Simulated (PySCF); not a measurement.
# C3H9OP: results and run times by method

C3H9OP has 14 atoms, and is taken here as neutral and with spin multiplicity 1. A run at the CCSD(T)/def2-SVP level (119 basis functions) finished in 60 s in PySCF, on 4 threads of an Intel Xeon Platinum 8488C (Sapphire Rapids). Every run below took under five minutes.

Neighbour distances: P–O 1.66 Å, C–P 1.82 to 1.84 Å, C–O 1.41 Å, C–H 1.09 to 1.10 Å. Single points, run with PySCF 2.14.0. Settings: density fitting. Each run used 4 threads of an Intel Xeon Platinum 8488C (Sapphire Rapids).

| Method | Basis | Energy (hartree) | Correlation energy (hartree) | HOMO–LUMO gap (eV) | Dipole (D) | Wall time | Notes |
| --- | --- | --- | --- | --- | --- | --- | --- |
| PBE-D4 | def2-TZVPP (292 functions) | −536.01175 | – | 5.03 | 0.59 | 24 s |  |
| SVWN5 | def2-TZVPP (292 functions) | −533.48232 | – | 4.90 | 0.62 | 17 s |  |
| r²SCAN-D4 | def2-TZVPP (292 functions) | −536.27674 | – | 5.55 | 0.63 | 41 s |  |
| B3LYP-D4 | def2-TZVPP (292 functions) | −536.45976 | – | 6.78 | 0.56 | 19 s |  |
| PBE0-D4 | def2-TZVPP (292 functions) | −536.06322 | – | 7.18 | 0.61 | 19 s |  |
| ωB97M-V | def2-TZVPP (292 functions) | −536.29574 | – | 11.25 | 0.56 | 97 s |  |
| B2PLYP | def2-TZVPP (292 functions) | −536.12365 | – | – | – | 19 s | 9 frozen orbitals |
| MP2 | def2-TZVPP (292 functions) | −535.46949 | −0.92213 | – | – | 5.4 s | 9 frozen orbitals |
| CCSD(T) | def2-SVP (119 functions) | −535.01792 | −0.82331 | – | – | 60 s | 9 frozen orbitals |

With matching settings and hardware, ωB97M-V/def2-TZVPP took about 4.0 times as long as PBE-D4/def2-TZVPP, B2PLYP/def2-TZVPP about 0.80 times and MP2/def2-TZVPP about 0.23 times. A ratio under one can come from fewer iterations or a quieter host. No ratio to PBE-D4/def2-TZVPP is drawn for CCSD(T)/def2-SVP, since the runs differ in settings.

The CCSD(T)/def2-SVP run was launched with `python input.py`.

Each time is the wall time of a single run on a host shared with other jobs, which makes it rough. Results belong to these settings; their convergence is not shown here.
